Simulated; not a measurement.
# How long does r²SCAN take for Hf8SnSi3?

The system is a crystal of composition Hf8SnSi3. A relaxation of cell and atoms at the r²SCAN level (12 atoms, 8×6×6 k mesh) finished in 12 min, on 2 threads of a virtual AMD Turin (Zen 5).

Starting cell: 12 atoms, space group P422, edges of 5.273, 6.641 and 6.641 Å, angles of 90°, 19.38 Å³ per atom. Relaxation of cell and atoms, run with an electronic-structure code. Further output: fields on a grid. Settings: plane waves to 500 eV with PAW; an 8×6×6 k mesh; no spin polarisation. r²SCAN took 12 min on 2 threads of a virtual AMD Turin (Zen 5). Result: relaxed volume 19.43 Å³/atom, no gap.

Starting cell: 12 atoms, space group P422, edges of 5.247, 6.589 and 6.589 Å, angles of 90°, 18.98 Å³ per atom. Relaxation of cell and atoms, computed with an electronic-structure code. Settings: plane waves to 420 eV with PAW; an 8×6×6 k mesh; no spin polarisation. PBEsol took 5.0 min on 2 threads of an Intel Xeon 6975P-C (Granite Rapids). Result: relaxed volume 19.05 Å³/atom, no gap.

The r²SCAN run was launched with `dft run input.yaml --threads 2 --pin off --max-ram 5120MiB --backend cpu --events-out ev --progress --plain --runs-dir out`.

Times are wall-clock times, each measured once on a shared host, where other jobs can slow it. The times of the program are those of a development build of December 2026. Results belong to these settings; their convergence is not shown here.
